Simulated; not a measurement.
# In8Sb8H22 at 2 levels of theory: results, times and hardware

In8Sb8H22 has 38 atoms, and is taken here with a charge of −1 and with spin multiplicity 2. A run at the PBE0-D4/def2-SVP level (526 basis functions) finished in 14 s, on one NVIDIA H100 GPU and 2 threads of an AMD EPYC 7R13 (Zen 3). Every run below took under a minute.

Neighbour distances: In–Sb 2.85 to 2.95 Å, Sb–H 1.72 Å, In–H 1.73 to 1.75 Å. Single points, computed with an electronic-structure code. Settings: def2-SVP (526 functions); unrestricted; no search from other starts; density fitting; core potential. Hardware for each run: one NVIDIA H100 GPU and 2 threads of an AMD EPYC 7R13 (Zen 3).
- PBE-D4 (started from an earlier run): 8.0 s; energy −3456.57778 hartree
- PBE0-D4: 14 s; energy −3456.70410 hartree

No ratio is drawn from the two times, since the runs differ in settings.

The PBE0-D4 run was launched with `dft run in.yaml --threads 2 --pin off --events-out ev --progress --plain --max-ram 22528MiB --backend cuda --devices 0, --max-vram 18GiB`.

Each time is the wall time of a single run on a host shared with other jobs, which makes it rough. Other jobs may have used the GPU too. The times of the program are those of a development build of December 2026. The results hold for the settings shown, and need not be converged.
